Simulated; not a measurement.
# CH3BClISi: results and run times by method

CH3BClISi (SMILES [SiH2]=CB(Cl)I) has 8 atoms, and is taken here as neutral and with spin multiplicity 1. A run at the r²SCAN-D4/def2-SVP level (105 basis functions) finished in 3.6 s, on 2 threads of an Arm Neoverse N1. Every run below took under ten seconds.

Neighbour distances include: B–I 2.15 Å, B–Cl 1.74 Å, Si–C 1.78 Å, B–C 1.49 Å. Single points, run with an electronic-structure code. Each run used 2 threads of an Arm Neoverse N1.

| Method | Basis | Energy (hartree) | Wall time | Notes |
| --- | --- | --- | --- | --- |
| r²SCAN-D4 | def2-SVP (105 functions) | −1111.92341 | 3.6 s | no search from other starts; core potential |
| HF | STO-3G (58 functions) | −7654.40720 | 0.93 s |  |

No cost ratio is given, since the runs differ in settings.

The r²SCAN-D4/def2-SVP run was launched with `dft run input.yaml --threads 2 --pin off --max-ram 4350MiB --events-out events.jsonl --progress --plain --runs-dir runs`.

Times are wall-clock times, each measured once on a host shared with other jobs, which makes it rough. The program was a development build of December 2026, and later builds may differ in speed. Unless noted, its times include a search for a lower state from other starts. The results hold for the settings shown, and need not be converged.
